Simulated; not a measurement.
# C3H4Br2: results and run times by method

C3H4Br2 (SMILES BrC1(Br)CC1) has 9 atoms, and is taken here as neutral and with spin multiplicity 1. A run at the CCSD(T)/def2-SVP level (126 basis functions) needed 19 s, on 2 threads of an Intel Xeon Platinum 8488C (Sapphire Rapids). Every run below took under a minute.

Neighbour distances: C–Br 1.94 Å, C–C 1.50 to 1.52 Å, C–H 1.10 Å. Single points, computed with an electronic-structure code. Hardware for each run: 2 threads of an Intel Xeon Platinum 8488C (Sapphire Rapids).
- MP2 (def2-TZVPP, 245 functions; 21 frozen orbitals): 8.1 s; energy −5261.81408 hartree, correlation energy −1.05712 hartree
- CCSD(T) (def2-SVP, 126 functions; 21 frozen orbitals): 19 s; energy −5260.93011 hartree, correlation energy −0.93219 hartree

No ratio is drawn from the two times, since the runs differ in settings.

Another geometry was used too. Neighbour distances: C–Br 1.93 Å, C–C 1.49 to 1.50 Å, C–H 1.08 Å. Single point, run with an electronic-structure code. Settings: def2-SVP (126 functions); no search from other starts. r²SCAN-D4 took 1.9 s on 2 threads of an Intel Xeon Platinum 8488C (Sapphire Rapids). Result: energy −5264.20383 hartree, HOMO–LUMO gap 5.11 eV.

The CCSD(T)/def2-SVP run was launched with `dft run input.yaml --threads 2 --pin off --max-ram 5220MiB --events-out events.jsonl --progress --plain --runs-dir runs`.

Each time is the wall time of a single run on a host shared with other jobs, which makes it rough. The times of the program are those of a development build of December 2026. Unless noted, its times include a search for a lower state from other starts. The results hold for the settings shown, and need not be converged.
